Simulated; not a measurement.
# BSiHCl2F at 3 levels of theory: results, times and hardware

BSiHCl2F (SMILES FB(Cl)[SiH+]Cl) has 6 atoms, and is taken here with a charge of +1 and with spin multiplicity 1. A run at the CCSD(T)/def2-SVP level (87 basis functions) needed 12 s, on 1 thread of an AMD EPYC (Zen 3). Every run below took under a minute.

Neighbour distances include: Si–Cl 1.98 Å, B–Cl 1.70 Å, B–Si 2.07 Å, B–F 1.30 Å. Single points, run with an electronic-structure code. Each run used 1 thread of an AMD EPYC (Zen 3).
- MP2 (def2-TZVPP, 202 functions; 17 frozen orbitals): 15 s; energy −1333.36772 hartree, correlation energy −0.80381 hartree
- CCSD(T) (def2-SVP, 87 functions; 17 frozen orbitals): 12 s; energy −1332.65008 hartree, correlation energy −0.66212 hartree

No cost ratio is given, since the runs differ in settings.

Another geometry was used too. Neighbour distances include: Si–Cl 1.94 Å, B–Cl 1.69 Å, B–Si 2.03 Å, B–F 1.31 Å. Single point, run with an electronic-structure code. Settings: def2-SVP (87 functions); no search from other starts. r²SCAN-D4 took 4.8 s on 1 thread of an AMD EPYC (Zen 3). Result: energy −1334.37345 hartree, HOMO–LUMO gap 3.48 eV.

The CCSD(T)/def2-SVP run was launched with `dft run input.yaml --threads 1 --pin off --max-ram 2610MiB --events-out events.jsonl --progress --plain --runs-dir runs`.

Times are wall-clock times, each measured once on a host shared with other jobs, which makes it rough. The program was a development build of December 2026, and later builds may differ in speed. Unless noted, its times include a search for a lower state from other starts. The results hold for the settings shown, and need not be converged.
